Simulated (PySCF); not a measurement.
The cost of calculations on C7H10OS

C7H10OS (SMILES C#CC1CCS(=O)CC1) has 19 atoms, and is taken here as neutral and with spin multiplicity 1. A run at the PBE0/def2-SVP level (180 basis functions) took 17 s in PySCF, on 1 thread of an Arm Neoverse V2.

Neighbour distances: S–O 1.47 Å, C–S 1.85 Å, C–C 1.20 to 1.54 Å, C–H 1.05 to 1.10 Å. Single point, computed with PySCF 2.14.0 (with in-house routines). Settings: def2-SVP (180 functions); density fitting. PBE0 took 17 s on 1 thread of an Arm Neoverse V2. Result: energy −745.14033 hartree, HOMO–LUMO gap 7.51 eV, dipole 3.02 D.

The geometry is the same as above. NMR calculation with field gradients, run with PySCF 2.14.0 (with in-house routines). Settings: 6-31G* (150 functions); density fitting. KT2 took 39 s on 1 thread of an Arm Neoverse V2. Result: mean C shielding 152.6 ppm, mean H shielding 29.87 ppm, HOMO–LUMO gap 5.40 eV.

Times are wall-clock times, each measured once on a shared host, where other jobs can slow it. Results belong to these settings; their convergence is not shown here.
